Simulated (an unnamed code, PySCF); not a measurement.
# Timings for C4H6FOP: r²SCAN, CCSD(T) and more

C4H6FOP (SMILES O=[PH]1CC=C(F)C1) has 13 atoms, and is taken here as neutral and with spin multiplicity 1. A run at the CCSD(T)/def2-SVP level (132 basis functions) needed 20 s in the unnamed code, on 4 threads of an Arm Neoverse V1.

Neighbour distances include: P–O 1.49 Å, C–P 1.85 to 1.86 Å, C–F 1.34 Å, C–C 1.34 to 1.51 Å. Single points, computed with the unnamed code. Each one ran with 4 threads of an Arm Neoverse V1.

| Method | Basis | Energy (hartree) | Correlation energy (hartree) | Wall time | Notes |
| --- | --- | --- | --- | --- | --- |
| MP2 | def2-TZVPP (312 functions) | −671.44325 | −1.28625 | 7.2 s | 11 frozen orbitals |
| CCSD(T) | def2-SVP (132 functions) | −670.72756 | −1.10507 | 20 s | 11 frozen orbitals |

No ratio is drawn from the two times, since the runs differ in settings.

Another geometry was used too. Neighbour distances include: P–O 1.46 Å, C–P 1.84 Å, C–F 1.34 Å, C–C 1.32 to 1.50 Å. NMR calculation with field gradients, computed with PySCF 2.14.0 (with in-house routines). Settings: pcSseg-1 (156 functions); density fitting; PBE0. Result: mean C shielding 102.1 ppm, mean H shielding 27.80 ppm, HOMO–LUMO gap 7.61 eV.

Neighbour distances include: P–O 1.46 Å, C–P 1.84 Å, C–F 1.34 Å, C–C 1.32 to 1.50 Å. Single point, run with the unnamed code. Settings: def2-SVP (132 functions); no search from other starts. r²SCAN-D4 took 1.8 s on 4 threads of an Arm Neoverse V1. Result: energy −671.89132 hartree.

The CCSD(T)/def2-SVP run was launched with `dft run input.yaml --threads 4 --pin off --max-ram 7830MiB --events-out events.jsonl --progress --plain --runs-dir runs`.

Times are wall-clock times, each measured once on a host shared with other jobs, which makes it rough. The unnamed code was a development build of December 2026, and later builds may differ in speed. Unless noted, its times include a search for a lower state from other starts. Results belong to these settings; their convergence is not shown here.
